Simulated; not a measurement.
# Ga2H6S2 at 2 levels of theory: results, times and hardware

Ga2H6S2 has 10 atoms, and is taken here with a charge of +1 and with spin multiplicity 2. A run at the PBE0/def2-TZVPD level (254 basis functions) needed 1.9 min, on 2 threads of an Arm Neoverse V2.

Neighbour distances: Ga–S 2.40 Å, Ga–H 1.56 Å, S–H 1.34 Å. Single point with forces, computed with an electronic-structure code. Settings: aug-cc-pVDZ (180 functions); unrestricted. ωB97M-V took 2.0 min on 4 threads of an Arm Neoverse V2. Result: energy −4649.06868 hartree.

Another geometry was used too. Neighbour distances: Ga–S 2.42 Å, Ga–H 1.56 Å, S–H 1.35 Å. Single point, computed with an electronic-structure code. Settings: def2-TZVPD (254 functions); unrestricted. PBE0 took 1.9 min on 2 threads of an Arm Neoverse V2. Result: energy −4648.66364 hartree.

The PBE0/def2-TZVPD run was launched with `dft run input.yaml --threads 2 --pin off --max-ram 6090MiB --events-out events.jsonl --progress --plain --runs-dir runs`.

Times are wall-clock times, each measured once on a shared host, where other jobs can slow it. The program was a development build of December 2026, and later builds may differ in speed. Unless noted, its times include a search for a lower state from other starts. The results hold for the settings shown, and need not be converged.
